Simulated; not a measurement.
AgO2: results and run times by method

The system is a crystal of composition AgO2. A run at the r²SCAN level (6 atoms, 8×6×10 k mesh) took 25 s, on 1 thread of an Intel Xeon 6975P-C (Granite Rapids). Every run below took under five minutes.

Cell: 6 atoms, space group Pnnm, edges of 4.200, 5.270 and 3.572 Å, angles of 90°, 13.18 Å³ per atom. Single points with forces and stress, computed with an electronic-structure code. Settings: an 8×6×10 k mesh; no spin polarisation. Each one ran with 1 thread of an Intel Xeon 6975P-C (Granite Rapids).

Method  Basis        Gap (eV)  Pressure (GPa)  Largest force (eV/Å)  Wall time  Notes
PBE     PAW, 420 eV  none      0.0             0.000                 66 s       also bands on a path, DOS, Bader charges, populations and fields on a grid
r²SCAN  PAW, 500 eV  none      −4.7            0.238                 25 s

No cost ratio is given, since the runs differ in settings.

The r²SCAN run was launched with:
    dft run input.yaml --threads 1 --pin off --max-ram 2560MiB --backend cpu --events-out ev --progress --plain --runs-dir out

Times are wall-clock times, each measured once on a shared host, where other jobs can slow it. The times of the program are those of a development build of December 2026. The results hold for the settings shown, and need not be converged.
